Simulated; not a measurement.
# CH3FS2: results and run times by method

CH3FS2 (SMILES FSCS) has 7 atoms, and is taken here as neutral and with spin multiplicity 1. A run at the r²SCAN-D4/def2-SVP level (79 basis functions) needed 2.2 s, on 1 thread of an Arm Neoverse V1. Every run below took under ten seconds.

Neighbour distances: S–F 1.66 Å, C–S 1.81 to 1.83 Å, S–H 1.33 Å, C–H 1.09 Å. Single points, computed with an electronic-structure code. Hardware for each run: 1 thread of an Arm Neoverse V1.

| Method | Basis | Energy (hartree) | Wall time | Notes |
| --- | --- | --- | --- | --- |
| r²SCAN-D4 | def2-SVP (79 functions) | −935.61365 | 2.2 s | no search from other starts |
| HF | STO-3G (31 functions) | −923.49640 | 0.18 s |  |

No cost ratio is given, since the runs differ in settings.

The r²SCAN-D4/def2-SVP run was launched with `dft run input.yaml --threads 1 --pin off --max-ram 2610MiB --events-out events.jsonl --progress --plain --runs-dir runs`.

Times are wall-clock times, each measured once on a host shared with other jobs, which makes it rough. The times of the program are those of a development build of December 2026. Unless noted, its times include a search for a lower state from other starts. The results hold for the settings shown, and need not be converged.
